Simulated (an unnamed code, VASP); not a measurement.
# The cost of calculations on Sn9Ge9

The system is an interface cell of composition Sn9Ge9. A run at the HSE06 level (18 atoms, 4×4×1 k mesh) needed 13 s in the unnamed code, on one NVIDIA GB200 GPU and 8 threads of an Arm Neoverse V2.

Cell: 18 atoms, edges of 4.624, 4.624 and 30.962 Å, angles of 90°, 90° and 120°. Single point with forces, populations and analysis of states, computed with the unnamed code. Settings: plane waves to 420 eV with PAW; a 4×4×1 k mesh; no spin polarisation. HSE06 took 13 s on one NVIDIA GB200 GPU and 8 threads of an Arm Neoverse V2. Result: gap 0.08 eV, largest force 0.168 eV/Å.

The cell is the same as above. Single point with forces and stress, computed with VASP 6.6.1. Settings: plane waves to 410 eV with PAW (Ge_d, Sn_d); a 6×6×1 k mesh; no spin polarisation; PBEsol. Result: no gap, largest force 0.024 eV/Å.

The HSE06 run was launched with `dft run in.yaml --threads 8 --pin off --max-ram 118750MiB --runs-dir r --events-out ev --progress --plain --backend cuda --devices 0, --max-vram 170GiB`.

Each time is the wall time of a single run on a host shared with other jobs, which makes it rough. Other jobs may have used the GPU too. The times of the unnamed code are those of a development build of December 2026. Gaps lie between the cell's highest filled and lowest empty level on the k mesh. The results hold for the settings shown, and need not be converged.
